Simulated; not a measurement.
# How long does PBE0 take for TiBr2F2?

TiBr2F2 has 5 atoms, and is taken here with a charge of −1 and with spin multiplicity 2. A run at the PBE0/def2-TZVPD level (242 basis functions) needed 29 s, on 2 threads of an Arm Neoverse V2. Every run below took under a minute.

Neighbour distances: Ti–Br 2.32 Å, Ti–F 1.73 Å. Single point with forces, run with an electronic-structure code. Settings: x2c-TZVPPall (222 functions); unrestricted. r²SCANh took 29 s on 8 threads of an Arm Neoverse V2. Result: energy −6266.50849 hartree.

Another geometry was used too. Neighbour distances: Ti–Br 2.32 Å, Ti–F 1.72 Å. Single point, run with an electronic-structure code. Settings: def2-TZVPD (242 functions); unrestricted; no search from other starts. PBE0 took 29 s on 2 threads of an Arm Neoverse V2. Result: energy −6196.92575 hartree.

The PBE0/def2-TZVPD run was launched with `dft run input.yaml --threads 2 --pin off --max-ram 5220MiB --events-out events.jsonl --progress --plain --runs-dir runs`.

Each time is the wall time of a single run on a host shared with other jobs, which makes it rough. The program was a development build of December 2026, and later builds may differ in speed. Unless noted, its times include a search for a lower state from other starts. The results hold for the settings shown, and need not be converged.
